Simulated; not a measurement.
# How long does PBE0 take for HgO2?

HgO2 has 3 atoms, and is taken here as neutral and with spin multiplicity 1. A run at the PBE0-D4/def2-TZVPD level (126 basis functions) needed 5.5 s, on 4 threads of an Arm Neoverse V1.

Neighbour distances: Hg–O 1.93 Å. Single points, run with an electronic-structure code. Settings: def2-TZVPD (126 functions); core potential. Each one ran with 4 threads of an Arm Neoverse V1.
- PBE-D4 (no search from other starts; started from an earlier run): 3.2 s; energy −303.68233 hartree
- r²SCAN-D4 (no search from other starts; started from an earlier run): 8.5 s; energy −303.77009 hartree
- PBE0-D4: 5.5 s; energy −303.58197 hartree, HOMO–LUMO gap 1.81 eV

No ratio to PBE-D4 is drawn for r²SCAN-D4 or PBE0-D4, because of different settings or a start from an earlier run.

The PBE0-D4 run was launched with `dft run in.yaml --threads 4 --pin off --events-out ev --progress --plain --max-ram 3916MiB`.

Times are wall-clock times, each measured once on a shared host, where other jobs can slow it. The times of the program are those of a development build of December 2026. Unless noted, its times include a search for a lower state from other starts. Results belong to these settings; their convergence is not shown here.
